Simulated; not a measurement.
# The cost of calculations on GeNH2O

GeNH2O (SMILES N[O+]=[Ge]) has 5 atoms, and is taken here with a charge of +1 and with spin multiplicity 1. A run at the CCSD(T)/def2-TZVPP level (138 basis functions) needed 18 s, on 1 thread of an Intel Xeon 6975P-C (Granite Rapids). Every run below took under a minute.

Neighbour distances: Ge–O 1.73 Å, N–O 1.40 Å, N–H 1.03 Å. Single points, run with an electronic-structure code. Each one ran with 1 thread of an Intel Xeon 6975P-C (Granite Rapids).

| Method | Basis | Energy (hartree) | Correlation energy (hartree) | HOMO–LUMO gap (eV) | Wall time | Notes |
| --- | --- | --- | --- | --- | --- | --- |
| PBE0 | def2-TZVPD (149 functions) | −2207.49866 | – | 4.32 | 4.2 s | also forces |
| CCSD(T) | def2-TZVPP (138 functions) | −2206.26878 | −0.68833 | – | 18 s | 11 frozen orbitals |

No cost ratio is given, since the runs differ in settings.

Another geometry was used too. Neighbour distances: Ge–O 1.63 Å, N–O 1.39 Å, N–H 1.02 Å. Single point, computed with an electronic-structure code. Settings: def2-SVP (70 functions); no search from other starts. r²SCAN-D4 took 1.1 s on 1 thread of an Intel Xeon 6975P-C (Granite Rapids). Result: energy −2207.40730 hartree, HOMO–LUMO gap 2.89 eV.

The CCSD(T)/def2-TZVPP run was launched with `dft run input.yaml --threads 1 --pin off --max-ram 2610MiB --events-out events.jsonl --progress --plain --runs-dir runs`.

Each time is the wall time of a single run on a host shared with other jobs, which makes it rough. The times of the program are those of a development build of December 2026. Unless noted, its times include a search for a lower state from other starts. Results belong to these settings; their convergence is not shown here.
